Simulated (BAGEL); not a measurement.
# What HF and B3LYP cost for SiHBrF

SiHBrF has 4 atoms, and is taken here with a charge of +1 and with spin multiplicity 1. A run at the B3LYP/cc-pVDZ level (64 basis functions) needed 4.5 s in BAGEL, on 1 thread of an Arm Neoverse V1.

Neighbour distances: Si–Br 2.21 Å, Si–F 1.60 Å, Si–H 1.49 Å. Single points, run with BAGEL 1.2.2. Settings: cc-pVDZ (64 functions); density fitting with qzvpp-jkfit. Each run used 1 thread of an Arm Neoverse V1.
- HF: 1.4 s; energy −2961.06445 hartree, HOMO–LUMO gap 9.88 eV
- B3LYP: 4.5 s; energy −2963.82169 hartree, HOMO–LUMO gap 3.40 eV
- PBE0: 4.2 s; energy −2963.25957 hartree, HOMO–LUMO gap 3.88 eV

No ratio to HF is drawn for B3LYP or PBE0, because of a very short run.

The B3LYP run was launched with `BAGEL_NUM_THREADS=1 BAGEL calc.json > calc.out`.

Each time is the wall time of a single run on a shared host, where other jobs can slow it. The results hold for the settings shown, and need not be converged.
